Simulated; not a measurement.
# Timings for C2O2S: r²SCAN, CCSD(T) and more

C2O2S (SMILES O=C=C=S=O) has 5 atoms, and is taken here as neutral and with spin multiplicity 1. A run at the CCSD(T)/def2-TZVP level (161 basis functions) needed 62 s, on 1 thread of an Arm Neoverse V2. Every run below took under five minutes.

Neighbour distances: S–O 1.45 Å, C–S 1.62 Å, C–O 1.17 Å, C–C 1.26 Å. Single points, computed with an electronic-structure code. Each run used 1 thread of an Arm Neoverse V2.
- r²SCAN-D4 (def2-SVP, 74 functions; no search from other starts): 1.4 s; energy −624.30330 hartree
- HF (STO-3G, 29 functions): 0.14 s; energy −615.37816 hartree

No ratio is drawn from the two times, since the runs differ in settings.

Another geometry was used too. Neighbour distances: S–O 1.50 Å, C–S 1.61 Å, C–O 1.17 Å, C–C 1.31 Å. Single point, computed with an electronic-structure code. Settings: def2-TZVP (161 functions). CCSD(T) (9 frozen orbitals) took 62 s on 1 thread of an Arm Neoverse V2. Result: energy −623.96585 hartree, correlation energy −0.99673 hartree.

The CCSD(T)/def2-TZVP run was launched with `dft run input.yaml --threads 1 --pin off --max-ram 2610MiB --events-out events.jsonl --progress --plain --runs-dir runs`.

Each time is the wall time of a single run on a host shared with other jobs, which makes it rough. The program was a development build of December 2026, and later builds may differ in speed. Unless noted, its times include a search for a lower state from other starts. Results belong to these settings; their convergence is not shown here.
